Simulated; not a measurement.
# CH5ClFGaO: results and run times by method

CH5ClFGaO has 10 atoms, and is taken here as neutral and with spin multiplicity 1. A geometry optimisation at the B3LYP-D4/def2-SVP level (117 basis functions) needed 21 s, on 2 threads of an AMD EPYC 9R45 (Zen 5). Every run below took under five minutes.

Neighbour distances at the start include: Ga–Cl 2.15 Å, Ga–F 1.78 Å, Ga–C 1.95 Å, O–H 0.97 Å. No bond of normal length joins CH3ClFGa and H2O, which come within 2.18 Å. Geometry optimisation, computed with an electronic-structure code. Settings: def2-SVP (117 functions). B3LYP-D4 took 21 s on 2 threads of an AMD EPYC 9R45 (Zen 5). Result: energy −2600.89030 hartree, dipole 3.00 D.

Neighbour distances at the start include: Ga–Cl 2.17 Å, Ga–F 1.79 Å, Ga–C 1.95 Å, O–H 0.98 Å. No bond of normal length joins CH3ClFGa and H2O, which come within 2.18 Å. Geometry optimisation, run with an electronic-structure code. Settings: def2-SVP (117 functions). PBE took 69 s on 2 threads of an Arm Neoverse V1. Result: energy −2600.09742 hartree, dipole 2.51 D.

The B3LYP-D4 run was launched with `dft run input.yaml --threads 2 --pin off --max-ram 3072MiB --backend cpu --events-out ev --progress --plain --runs-dir out`.

Each time is the wall time of a single run on a host shared with other jobs, which makes it rough. The program was a development build of December 2026, and later builds may differ in speed. Unless noted, its times include a search for a lower state from other starts. The results hold for the settings shown, and need not be converged.
